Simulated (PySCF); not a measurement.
# AcHO2 at 2 levels of theory: results, times and hardware

AcHO2 has 4 atoms, and is taken here as neutral and with spin multiplicity 1. A run at the M06-L level (120 basis functions) finished in 18 s in PySCF, on 2 threads of an Arm Neoverse N1, building on an earlier run.

Neighbour distances: Ac–O 1.97 to 2.23 Å, O–H 0.96 Å. Single points with forces, run with PySCF 2.14.0. Settings: Ac Stuttgart RSC 1997 with ECP60, O def2-SVP, H def2-SVP (120 functions); density fitting; started from an earlier run. Each run used 2 threads of an Arm Neoverse N1.

| Method | Energy (hartree) | HOMO–LUMO gap (eV) | Dipole (D) | Wall time |
| --- | --- | --- | --- | --- |
| PBE | −526.50196 | 2.07 | 6.18 | 14 s |
| M06-L | −526.71081 | 2.83 | 6.58 | 18 s |

No ratio is drawn from the two times, because of a start from an earlier run.

The M06-L run was launched with `OMP_NUM_THREADS=2 python run.py`.

Times are wall-clock times, each measured once on a host shared with other jobs, which makes it rough. The results hold for the settings shown, and need not be converged.
